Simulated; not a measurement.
# How long does HSE06 take for BeSe?

The system is a periodic cell of composition BeSe. A run at the HSE06 level (216 atoms, 1×1×1 shifted k mesh) finished in 13 min, on one NVIDIA GB300 GPU and 8 threads of an Arm Neoverse V2.

Cell: 216 atoms, space group F-43m, edges of 15.386 Å, angles of 90°, 16.86 Å³ per atom. Single points with forces, populations and analysis of states, run with an electronic-structure code. Settings: no spin polarisation. Each run used one NVIDIA GB300 GPU and 8 threads of an Arm Neoverse V2.
- PBEsol (plane waves to 420 eV with PAW; 1×1×1 mesh; also stress): 16 s; gap 2.46 eV
- r²SCAN (plane waves to 500 eV with PAW; 1×1×1 mesh): 24 s; gap 3.08 eV
- HSE06 (plane waves to 420 eV with PAW; 1×1×1 shifted mesh; symmetry off): 13 min; gap 3.87 eV

No ratio to PBEsol is drawn for r²SCAN or HSE06, since the runs differ in settings.

Each time is the wall time of a single run on a shared host, where other jobs can slow it. Other jobs may have used the GPU too. The program was a development build of December 2026, and later builds may differ in speed. Gaps are read on the k mesh, which can miss the band edges. The results hold for the settings shown, and need not be converged.
